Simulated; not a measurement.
# GaGeNH4: results and run times by method

GaGeNH4 (SMILES [Ga][NH][GeH3]) has 7 atoms, and is taken here as neutral and with spin multiplicity 1. A run at the CCSD(T)/def2-TZVP level (151 basis functions) finished in 29 s, on 2 threads of an Intel Xeon Platinum 8259CL (Cascade Lake). Every run below took under a minute.

Neighbour distances: Ge–N 1.84 Å, Ga–N 1.88 Å, Ge–H 1.54 Å, N–H 1.02 Å. Single points, computed with an electronic-structure code. Each run used 2 threads of an Intel Xeon Platinum 8259CL (Cascade Lake).

| Method | Basis | Energy (hartree) | Correlation energy (hartree) | HOMO–LUMO gap (eV) | Dipole (D) | Wall time | Notes |
| --- | --- | --- | --- | --- | --- | --- | --- |
| PBE0 | def2-TZVPD (181 functions) | −4058.47169 | – | 5.31 | 0.75 | 6.3 s | also forces |
| CCSD(T) | def2-TZVP (151 functions) | −4056.14806 | −0.70997 | – | – | 29 s | 19 frozen orbitals |

No ratio is drawn from the two times, since the runs differ in settings.

Another geometry was used too. Neighbour distances: Ge–N 1.82 Å, Ga–N 1.94 Å, Ge–H 1.50 to 1.51 Å, N–H 1.02 Å. Single point, computed with an electronic-structure code. Settings: def2-SVP (98 functions); no search from other starts. r²SCAN-D4 took 1.4 s on 2 threads of an Intel Xeon Platinum 8259CL (Cascade Lake). Result: energy −4058.42890 hartree.

The CCSD(T)/def2-TZVP run was launched with `dft run input.yaml --threads 2 --pin off --max-ram 4350MiB --events-out events.jsonl --progress --plain --runs-dir runs`.

Each time is the wall time of a single run on a shared host, where other jobs can slow it. The program was a development build of December 2026, and later builds may differ in speed. Unless noted, its times include a search for a lower state from other starts. The results hold for the settings shown, and need not be converged.
